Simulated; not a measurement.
# C2H3BSn: results and run times by method

C2H3BSn (SMILES [BH]1[C]2=[Sn]1[CH2]2) has 7 atoms, and is taken here as neutral and with spin multiplicity 1. A run at the CCSD(T)/def2-TZVP level (161 basis functions) finished in 47 s, on 2 threads of an Arm Neoverse V2. Every run below took under a minute.

Neighbour distances include: Sn–C 2.26 to 2.46 Å, B–Sn 2.34 Å, C–C 1.39 Å, B–C 1.39 Å. Single points, run with an electronic-structure code. Settings: core potential. Each one ran with 2 threads of an Arm Neoverse V2.
- PBE0 (def2-TZVPD, 194 functions; also forces): 5.4 s; energy −317.02458 hartree, HOMO–LUMO gap 3.90 eV, dipole 2.14 D
- CCSD(T) (def2-TZVP, 161 functions; 7 frozen orbitals): 47 s; energy −316.25668 hartree, correlation energy −0.77258 hartree

No cost ratio is given, since the runs differ in settings.

Another geometry was used too. Neighbour distances include: Sn–C 2.27 to 2.38 Å, B–Sn 2.36 Å, C–C 1.40 Å, B–C 1.39 Å. Single point, run with an electronic-structure code. Settings: def2-SVP (83 functions); no search from other starts; core potential. r²SCAN-D4 took 1.4 s on 2 threads of an Arm Neoverse V2. Result: energy −317.04467 hartree.

The CCSD(T)/def2-TZVP run was launched with `dft run input.yaml --threads 2 --pin off --max-ram 4350MiB --events-out events.jsonl --progress --plain --runs-dir runs`.

Times are wall-clock times, each measured once on a shared host, where other jobs can slow it. The program was a development build of December 2026, and later builds may differ in speed. Unless noted, its times include a search for a lower state from other starts. The results hold for the settings shown, and need not be converged.
